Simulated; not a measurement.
# The cost of calculations on C3H7GaOS

C3H7GaOS has 13 atoms, and is taken here as neutral and with spin multiplicity 1. A run at the CCSD(T)/def2-SVP level (141 basis functions) finished in 66 s, on 2 threads of an Intel Xeon at 2.5 GHz (Skylake/Cascade Lake). Every run below took under five minutes.

Neighbour distances include: Ga–S 2.57 Å, Ga–C 1.95 to 2.04 Å, C–S 1.86 Å, C–O 1.22 Å. Single points, computed with an electronic-structure code. Each run used 2 threads of an Intel Xeon at 2.5 GHz (Skylake/Cascade Lake).
- MP2 (def2-TZVPP, 312 functions; 18 frozen orbitals): 30 s; energy −2514.54242 hartree, correlation energy −1.15454 hartree
- CCSD(T) (def2-SVP, 141 functions; 18 frozen orbitals): 66 s; energy −2513.80649 hartree, correlation energy −1.02816 hartree

No cost ratio is given, since the runs differ in settings.

The CCSD(T)/def2-SVP run was launched with `dft run input.yaml --threads 2 --pin off --max-ram 5220MiB --events-out events.jsonl --progress --plain --runs-dir runs`.

Times are wall-clock times, each measured once on a host shared with other jobs, which makes it rough. The program was a development build of December 2026, and later builds may differ in speed. Unless noted, its times include a search for a lower state from other starts. Results belong to these settings; their convergence is not shown here.
